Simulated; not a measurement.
# How long does PBE0 take for C6H19N3OTi?

C6H19N3OTi has 30 atoms, and is taken here with a charge of +1 and with spin multiplicity 2. A run at the PBE0-D4/def2-TZVP level (469 basis functions) needed 5.5 s, on one NVIDIA H100 GPU and 2 threads of an AMD EPYC 7R13 (Zen 3), building on an earlier run. Every run below took under ten seconds.

Neighbour distances include: Ti–O 1.78 Å, Ti–N 1.91 to 1.95 Å, Ti–C 2.88 Å, C–N 1.44 to 1.46 Å. Single points, computed with an electronic-structure code. Settings: def2-TZVP (469 functions); unrestricted; no search from other starts; density fitting; started from an earlier run. Each one ran with one NVIDIA H100 GPU and 2 threads of an AMD EPYC 7R13 (Zen 3).

| Method | Energy (hartree) | Wall time |
| --- | --- | --- |
| PBE-D4 | −1328.29167 | 4.2 s |
| PBE0-D4 | −1328.32296 | 5.5 s |

No ratio is drawn from the two times, because of a start from an earlier run.

The PBE0-D4 run was launched with `dft run in.yaml --threads 2 --pin off --events-out ev --progress --plain --max-ram 22528MiB --backend cuda --devices 0, --max-vram 18GiB`.

Times are wall-clock times, each measured once on a host shared with other jobs, which makes it rough. Other jobs may have used the GPU too. The program was a development build of December 2026, and later builds may differ in speed. The results hold for the settings shown, and need not be converged.
